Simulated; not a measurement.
# Timings for CH4K: PBE and PBE0

CH4K has 6 atoms, and is taken here with a charge of +1 and with spin multiplicity 1. A run at the PBE0-D4/def2-SVPD level (79 basis functions) took 2.1 s, on 1 thread of an Arm Neoverse V2. Every run below took under ten seconds.

Neighbour distances: K–C 3.00 Å, K–H 2.33 Å, C–H 1.10 Å. Single point with forces, run with an electronic-structure code. Settings: def2-SVPD (79 functions). PBE0-D4 took 2.1 s on 1 thread of an Arm Neoverse V2. Result: energy −639.93670 hartree.

Another geometry was used too. Neighbour distances: K–C 3.00 Å, K–H 2.26 Å, C–H 1.10 to 1.11 Å. Single point with forces, run with an electronic-structure code. Settings: def2-SVPD (79 functions). PBE-D4 took 1.8 s on 1 thread of an Arm Neoverse V2. Result: energy −639.87208 hartree.

The PBE0-D4 run was launched with `dft run input.yaml --threads 1 --pin off --max-ram 2560MiB --backend cpu --events-out ev --progress --plain --runs-dir out`.

Each time is the wall time of a single run on a host shared with other jobs, which makes it rough. The times of the program are those of a development build of December 2026. Unless noted, its times include a search for a lower state from other starts. The results hold for the settings shown, and need not be converged.
